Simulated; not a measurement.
# How long does r²SCAN take for Ga3H3I6?

Ga3H3I6 has 12 atoms, and is taken here as neutral and with spin multiplicity 3, which need not be its ground state. A run at the r²SCAN-D4/def2-SVP level (267 basis functions) finished in 46 s, on 4 threads of an AMD EPYC 9R45 (Zen 5), building on an earlier run. Every run below took under a minute.

Neighbour distances: Ga–I 2.50 Å, Ga–H 1.72 Å. Single points, computed with an electronic-structure code. Settings: def2-SVP (267 functions); unrestricted; no search from other starts; core potential. Each run used 4 threads of an AMD EPYC 9R45 (Zen 5).
- PBE-D4: 24 s; energy −7561.12920 hartree
- r²SCAN-D4 (started from an earlier run): 46 s; energy −7562.74192 hartree

No ratio is drawn from the two times, since the runs differ in settings.

The r²SCAN-D4 run was launched with `dft run in.yaml --threads 4 --pin off --events-out ev --progress --plain --max-ram 6963MiB`.

Each time is the wall time of a single run on a host shared with other jobs, which makes it rough. The times of the program are those of a development build of December 2026. The results hold for the settings shown, and need not be converged.
